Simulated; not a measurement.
# Timings for AlBSiH2: HF and r²SCAN

AlBSiH2 (SMILES [B]1=[Si+][AlH2-]1) has 5 atoms, and is taken here as neutral and with spin multiplicity 3, which need not be its ground state. A run at the r²SCAN-D4/def2-SVP level (60 basis functions) took 3.9 s, on 1 thread of an Arm Neoverse V1. Every run below took under ten seconds.

Neighbour distances: Al–Si 2.62 Å, B–Si 1.85 Å, Al–B 2.04 Å, Al–H 1.58 to 1.59 Å. Single points, computed with an electronic-structure code. Settings: unrestricted. Each run used 1 thread of an Arm Neoverse V1.

| Method | Basis | Energy (hartree) | Wall time | Notes |
| --- | --- | --- | --- | --- |
| r²SCAN-D4 | def2-SVP (60 functions) | −557.53718 | 3.9 s | no search from other starts |
| HF | STO-3G (25 functions) | −549.92950 | 0.28 s |  |

No ratio is drawn from the two times, since the runs differ in settings.

The r²SCAN-D4/def2-SVP run was launched with `dft run input.yaml --threads 1 --pin off --max-ram 2610MiB --events-out events.jsonl --progress --plain --runs-dir runs`.

Each time is the wall time of a single run on a shared host, where other jobs can slow it. The times of the program are those of a development build of December 2026. Unless noted, its times include a search for a lower state from other starts. Results belong to these settings; their convergence is not shown here.
